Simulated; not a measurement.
Ca3GdAl8: results and run times by method

The system is a crystal of composition Ca3GdAl8. A relaxation of cell and atoms at the r²SCAN level (12 atoms, 6×6×6 k mesh) took 3.2 min, on 8 threads of an Arm Neoverse V1. Every run below took under five minutes.

Starting cell: 12 atoms, space group R3m, edges of 9.783 Å, angles of 33.8°, 21.56 Å³ per atom. Relaxations of cell and atoms, computed with an electronic-structure code. Further output: populations. Settings: a 6×6×6 k mesh; spin-polarised. Hardware for each run: 8 threads of an Arm Neoverse V1.

Method  Basis        Relaxed volume (Å³/atom)  Gap (eV)  Net moment (μB)  Wall time
PBEsol  PAW, 420 eV  20.59                     none      7.51             91 s
r²SCAN  PAW, 500 eV  20.94                     none      7.94             3.2 min

No cost ratio is given, since the runs differ in settings.

The r²SCAN run was launched with:
    dft run input.yaml --threads 8 --pin off --max-ram 14336MiB --backend cpu --events-out ev --progress --plain --runs-dir out

Times are wall-clock times, each measured once on a host shared with other jobs, which makes it rough. The times of the program are those of a development build of December 2026. Some runs may not have reached the lowest state. The results hold for the settings shown, and need not be converged.
